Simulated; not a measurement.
# What B2PLYP and CAM-B3LYP cost for CH4ClInOS

CH4ClInOS has 9 atoms, and is taken here with a charge of −1 and with spin multiplicity 2. A run at the CAM-B3LYP-D3(BJ)/x2c-TZVPPall level (262 basis functions) finished in 24 s, on 4 threads of an Arm Neoverse V2. Every run below took under a minute.

Neighbour distances include: In–Cl 2.32 Å, In–S 2.35 Å, In–O 1.96 Å, C–O 1.41 Å. Single points, computed with an electronic-structure code. Settings: unrestricted. Hardware for each run: 4 threads of an Arm Neoverse V2.

| Method | Basis | Energy (hartree) | Wall time | Notes |
| --- | --- | --- | --- | --- |
| CAM-B3LYP-D3(BJ) | x2c-TZVPPall (262 functions) | −6858.24676 | 24 s | also forces |
| B2PLYP | STO-3G (59 functions) | −6745.14873 | 5.0 s | 30 frozen orbitals; scalar-relativistic |

No cost ratio is given, since the runs differ in settings.

The CAM-B3LYP-D3(BJ)/x2c-TZVPPall run was launched with `dft run in.yaml --threads 4 --pin off --events-out ev --progress --plain --max-ram 10444MiB`.

Times are wall-clock times, each measured once on a shared host, where other jobs can slow it. The program was a development build of December 2026, and later builds may differ in speed. Unless noted, its times include a search for a lower state from other starts. The results hold for the settings shown, and need not be converged.
